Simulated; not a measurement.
The cost of calculations on CH6AlGaOSe

CH6AlGaOSe has 11 atoms, and is taken here as neutral and with spin multiplicity 3, which need not be its ground state. A run at the PBE-QIDH/x2c-TZVPPall level (284 basis functions) needed 18 s, on one NVIDIA H100 GPU and 2 threads of an AMD EPYC 7R13 (Zen 3). Every run below took under five minutes.

Neighbour distances include: Ga–Se 2.45 Å, Al–Se 2.25 Å, Ga–Al 2.93 Å, Ga–O 2.10 Å. Single points, computed with an electronic-structure code. Settings: unrestricted.

Method    Basis                         Energy (hartree)  Wall time  Hardware                                            Notes
B3LYP     def2-mTZVPP (167 functions)   −4685.91143       59 s       2 threads, AMD EPYC 7R13 (Zen 3)
ωB97X     cc-pVTZ-DK (264 functions)    −4733.78004       2.5 min    2 threads, AMD EPYC 7R13 (Zen 3)
PBE-QIDH  x2c-TZVPPall (284 functions)  −4732.05359       18 s       1 × NVIDIA H100 + 2 threads, AMD EPYC 7R13 (Zen 3)  25 frozen orbitals

No ratio to B3LYP/def2-mTZVPP is drawn for PBE-QIDH/x2c-TZVPPall, since the runs differ in hardware and settings. A busy host probably lengthened the run of PBE-QIDH/x2c-TZVPPall.

The PBE-QIDH/x2c-TZVPPall run was launched with:
    dft run in.yaml --threads 2 --pin off --events-out ev --progress --plain --max-ram 32768MiB --backend cuda --devices 0, --max-vram 18GiB

Times are wall-clock times, each measured once on a host shared with other jobs, which makes it rough. Other jobs may have used the GPU too. The program was a development build of December 2026, and later builds may differ in speed. Unless noted, its times include a search for a lower state from other starts. Results belong to these settings; their convergence is not shown here.
